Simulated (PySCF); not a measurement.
C5H8O2 at 2 levels of theory: results, times and hardware

C5H8O2 (SMILES CC(=O)C1OC1C) has 15 atoms, and is taken here as neutral and with spin multiplicity 1. An NMR calculation at the PBE0/pcSseg-1 level (159 basis functions) needed 57 s in PySCF, on 1 thread of an AMD EPYC. Every run below took under a minute.

Neighbour distances: C–O 1.21 to 1.41 Å, C–C 1.47 to 1.50 Å, C–H 1.10 Å. NMR calculations, run with PySCF 2.14.0 (with in-house routines). Settings: pcSseg-1 (159 functions); density fitting. Each one ran with 1 thread of an AMD EPYC.

Method  Mean C shielding (ppm)  Mean H shielding (ppm)  HOMO–LUMO gap (eV)  Wall time  Notes
OPBE    113.0                   29.33                   3.90                52 s
PBE0    108.8                   29.25                   6.69                57 s       continuum solvent, chloroform; also field gradients and fields on a grid

No ratio is drawn from the two times, since the runs differ in settings.

Each time is the wall time of a single run on a shared host, where other jobs can slow it. The results hold for the settings shown, and need not be converged.
